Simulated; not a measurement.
# How long does HSE06 take for Si23N?

The system is a supercell of composition Si23N with a charge of +1 per cell. A run at the HSE06 level (24 atoms, 1×1×1 shifted k mesh) took 4.0 s, on one NVIDIA H100 GPU and 4 threads of an AMD EPYC 7R13 (Zen 3).

Cell: 24 atoms, edges of 7.683, 7.683 and 11.525 Å, angles of 60°, 20.04 Å³ per atom. Single points with forces, populations and analysis of states, run with an electronic-structure code. Settings: a 1×1×1 shifted k mesh; no spin polarisation; symmetry off.

| Method | Basis | Gap (eV) | Largest force (eV/Å) | Wall time | Hardware |
| --- | --- | --- | --- | --- | --- |
| r²SCAN | PAW, 500 eV | 0.81 | 0.298 | 9.6 s | 4 threads, AMD EPYC 7R13 (Zen 3) |
| HSE06 | PAW, 420 eV | 1.25 | 0.356 | 4.0 s | 1 × NVIDIA H100 + 4 threads, AMD EPYC 7R13 (Zen 3) |

No cost ratio is given, since the runs differ in hardware and settings. At one k point in this cell, the results of HSE06 may be off.

The HSE06 run was launched with `dft run in.yaml --threads 4 --pin off --max-ram 42750MiB --runs-dir r --events-out ev --progress --plain --backend cuda --devices 0, --max-vram 37GiB`.

Times are wall-clock times, each measured once on a shared host, where other jobs can slow it. Other jobs may have used the GPU too. The times of the program are those of a development build of December 2026. Gaps lie between the cell's highest filled and lowest empty level on the k mesh. The 1×1×1 mesh is coarse, and a denser one would cost more. Results belong to these settings; their convergence is not shown here.
